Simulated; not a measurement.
# COSi at 12 levels of theory: results, times and hardware

COSi has 3 atoms, and is taken here as neutral and with spin multiplicity 5, which need not be its ground state. A run at the CCSD(T)/def2-QZVPP level (184 basis functions) needed 69 s, on 4 threads of an Intel Xeon Platinum 8259CL (Cascade Lake). Every run below took under five minutes.

Neighbour distances: Si–C 1.81 Å, C–O 1.15 Å. Single points, run with an electronic-structure code. Settings: unrestricted.

| Method | Basis | Energy (hartree) | Correlation energy (hartree) | Wall time | Hardware | Notes |
| --- | --- | --- | --- | --- | --- | --- |
| PBE | cc-pVDZ (46 functions) | −402.28582 | – | 5.5 s | 1 thread, Arm Neoverse V1 |  |
| B97M-V | cc-pVDZ (46 functions) | −402.45304 | – | 17 s | 1 thread, Arm Neoverse V1 |  |
| r²SCAN | cc-pVDZ (46 functions) | −402.47825 | – | 7.0 s | 1 thread, Arm Neoverse V1 |  |
| HF | cc-pVDZ (46 functions) | −401.46281 | – | 0.81 s | 1 thread, Arm Neoverse V1 |  |
| B3LYP | cc-pVDZ (46 functions) | −402.56332 | – | 1.4 s | 1 thread, Arm Neoverse V1 |  |
| PBE0 | cc-pVDZ (46 functions) | −402.31073 | – | 1.5 s | 1 thread, Arm Neoverse V1 |  |
| ωB97M-V | cc-pVDZ (46 functions) | −402.49387 | – | 6.0 s | 1 thread, Arm Neoverse V1 |  |
| B2PLYP | cc-pVDZ (46 functions) | −402.32573 | – | 3.2 s | 1 thread, Arm Neoverse V1 | 7 frozen orbitals |
| MP2 | cc-pVDZ (46 functions) | −401.77904 | −0.31624 | 1.2 s | 1 thread, Arm Neoverse V1 | 7 frozen orbitals |
| RPA@PBE | cc-pVDZ (46 functions) | −401.95123 | −0.52275 | 6.0 s | 1 thread, Arm Neoverse V1 | 7 frozen orbitals |
| CCSD(T) | cc-pVDZ (46 functions) | −401.80838 | −0.34558 | 4.6 s | 1 thread, Arm Neoverse V1 | 7 frozen orbitals |
| CCSD(T) | def2-TZVPP (104 functions) | −401.94271 | −0.43007 | 31 s | 1 × NVIDIA H100 + 2 threads, AMD EPYC 7R13 (Zen 3) | 7 frozen orbitals |
| CCSD(T) | def2-QZVPP (184 functions) | −401.98590 | −0.45953 | 69 s | 4 threads, Intel Xeon Platinum 8259CL (Cascade Lake) | 7 frozen orbitals |
| CCSDT(Q) | cc-pVDZ (46 functions) | −401.81065 | −0.34784 | 41 s | 1 thread, Arm Neoverse V1 | 7 frozen orbitals |

No ratio to PBE/cc-pVDZ is drawn for the higher levels, because of different hardware or settings or searches for a lower state. CCSDT(Q)/cc-pVDZ lies 2.27 millihartree below CCSD(T)/cc-pVDZ.

The CCSD(T)/def2-QZVPP run was launched with `dft run in.yaml --threads 4 --pin off --events-out ev --progress --plain --max-ram 9574MiB`.

Times are wall-clock times, each measured once on a host shared with other jobs, which makes it rough. Other jobs may have used the GPU too. The program was a development build of December 2026, and later builds may differ in speed. Unless noted, its times include a search for a lower state from other starts. Results belong to these settings; their convergence is not shown here.
